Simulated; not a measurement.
Timings for C2H9BFN: LDA, CCSD(T) and more

C2H9BFN (SMILES C[B-](C)([NH3+])F) has 14 atoms, and is taken here as neutral and with spin multiplicity 1. A run at the CCSD(T)/def2-TZVPP level (281 basis functions) needed 4.8 min, on 4 threads of an Arm Neoverse V1. Every run below took under five minutes.

Neighbour distances include: B–F 1.41 Å, B–N 1.68 Å, B–C 1.61 Å, N–H 1.01 to 1.02 Å. Single points, computed with an electronic-structure code. Hardware for each run: 4 threads of an Arm Neoverse V1.

Method     Basis                       Energy (hartree)  Correlation energy (hartree)  HOMO–LUMO gap (eV)  Dipole (D)  Wall time  Notes
LDA        def2-TZVPP (281 functions)  −259.12485        –                             5.20                –           1.4 s
revPBE-D4  def2-TZVPP (281 functions)  −261.21905        –                             5.17                –           2.2 s
B97M-V     def2-TZVPP (281 functions)  −261.24981        –                             5.78                –           9.0 s
r²SCAN-D4  def2-TZVPP (281 functions)  −261.14191        –                             6.23                5.06        5.5 s      also forces
HSE06-D4   def2-TZVPP (281 functions)  −260.97569        –                             6.68                –           3.3 s
LC-ωPBE    def2-TZVPP (281 functions)  −261.13282        –                             12.29               –           2.8 s
PBE0-D4    def2-TZVPP (281 functions)  −260.99061        –                             7.46                –           3.1 s
B2PLYP     def2-TZVPP (281 functions)  −261.07676        –                             –                   –           6.5 s      5 frozen orbitals
MP2        def2-QZVPP (555 functions)  −260.78402        −1.02489                      –                   –           35 s       5 frozen orbitals
RPA@PBE    def2-TZVPP (281 functions)  −261.25609        −1.55815                      –                   –           7.0 s      5 frozen orbitals
CCSD(T)    def2-TZVPP (281 functions)  −260.78176        −1.03443                      –                   –           4.8 min    5 frozen orbitals

On like hardware and at like settings, B2PLYP/def2-TZVPP took about 4.7 times as long as LDA/def2-TZVPP, RPA@PBE/def2-TZVPP about 5.0 times and CCSD(T)/def2-TZVPP about 210 times. No ratio to LDA/def2-TZVPP is drawn for r²SCAN-D4/def2-TZVPP or MP2/def2-QZVPP, since the runs differ in settings.

The CCSD(T)/def2-TZVPP run was launched with:
    dft run in.yaml --threads 4 --pin off --events-out ev --progress --plain --max-ram 10444MiB

Each time is the wall time of a single run on a host shared with other jobs, which makes it rough. The times of the program are those of a development build of December 2026. Unless noted, its times include a search for a lower state from other starts. The results hold for the settings shown, and need not be converged.
